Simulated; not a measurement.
# What PBEsol and HSE06 cost for VPb31Se32

The system is a supercell of composition VPb31Se32 with a charge of +1 per cell. A run at the HSE06 level (64 atoms, 1×1×1 shifted k mesh) finished in 1.8 min, on one NVIDIA GB200 GPU and 8 threads of an Arm Neoverse V2.

Cell: 64 atoms, edges of 12.200 Å, angles of 90°, 28.37 Å³ per atom. Single point with forces, populations and analysis of states, computed with an electronic-structure code. Settings: plane waves to 420 eV with PAW; a 1×1×1 shifted k mesh; no spin polarisation; symmetry off. HSE06 took 1.8 min on one NVIDIA GB200 GPU and 8 threads of an Arm Neoverse V2. Result: gap 1.73 eV, largest force 0.450 eV/Å.

Starting cell: 64 atoms, edges of 12.200 Å, angles of 90°, 28.37 Å³ per atom. Its atoms' positions may differ from those above. Relaxation of the atoms, computed with an electronic-structure code. Further output: populations. Settings: plane waves to 420 eV with PAW; a 1×1×1 shifted k mesh; no spin polarisation; symmetry off. PBEsol took 15 s on one NVIDIA GB200 GPU and 8 threads of an Arm Neoverse V2. Result: gap 0.02 eV.

The HSE06 run was launched with `dft run in.yaml --threads 8 --pin off --max-ram 118750MiB --runs-dir r --events-out ev --progress --plain --backend cuda --devices 0, --max-vram 170GiB`.

Times are wall-clock times, each measured once on a host shared with other jobs, which makes it rough. Other jobs may have used the GPU too. The times of the program are those of a development build of December 2026. Gaps lie between the cell's highest filled and lowest empty level on the k mesh. The results hold for the settings shown, and need not be converged.
